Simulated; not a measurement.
What PBE and r²SCAN cost for CsPbF3

The system is a crystal of composition CsPbF3. A run at the r²SCAN level (10 atoms, 6×6×6 k mesh) needed 52 s, on 2 threads of an Arm Neoverse V1.

Cell: 10 atoms, space group R3c, edges of 6.662 Å, angles of 62.5°, 22.06 Å³ per atom. Single points with forces, stress and bands on a path, run with an electronic-structure code. Settings: a 6×6×6 k mesh; no spin polarisation. Each run used 2 threads of an Arm Neoverse V1.

Method  Basis        Gap (eV)  Pressure (GPa)  Largest force (eV/Å)  Wall time
PBE     PAW, 420 eV  3.69      2.1             0.167                 22 s
r²SCAN  PAW, 500 eV  4.12      0.0             0.002                 52 s

No ratio is drawn from the two times, since the runs differ in settings.

The r²SCAN run was launched with:
    dft run input.yaml --threads 2 --pin off --max-ram 3686MiB --backend cpu --events-out ev --progress --plain --runs-dir out

Each time is the wall time of a single run on a host shared with other jobs, which makes it rough. The times of the program are those of a development build of December 2026. Gaps are read on the k mesh, which can miss the band edges. Results belong to these settings; their convergence is not shown here.
